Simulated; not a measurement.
How long does r²SCAN take for SiP2H2F?

SiP2H2F (SMILES F[Si]([PH])=P) has 6 atoms, and is taken here as neutral and with spin multiplicity 2. A run at the r²SCAN-D4/def2-SVP level (78 basis functions) took 2.9 s, on 1 thread of an Intel Xeon 6975P-C (Granite Rapids). Every run below took under ten seconds.

Neighbour distances: Si–P 2.15 Å, Si–F 1.62 Å, P–H 1.39 to 1.40 Å. Single points, run with an electronic-structure code. Settings: unrestricted. Each one ran with 1 thread of an Intel Xeon 6975P-C (Granite Rapids).

Method     Basis                    Energy (hartree)  Wall time  Notes
r²SCAN-D4  def2-SVP (78 functions)  −1072.75228       2.9 s      no search from other starts
HF         STO-3G (34 functions)    −1058.59245       0.40 s

No ratio is drawn from the two times, since the runs differ in settings. ⟨S²⟩ of the unrestricted determinant reaches 1.34, against 0.75 for a pure spin state.

The r²SCAN-D4/def2-SVP run was launched with:
    dft run input.yaml --threads 1 --pin off --max-ram 2610MiB --events-out events.jsonl --progress --plain --runs-dir runs

Each time is the wall time of a single run on a host shared with other jobs, which makes it rough. The times of the program are those of a development build of December 2026. Unless noted, its times include a search for a lower state from other starts. Results belong to these settings; their convergence is not shown here.
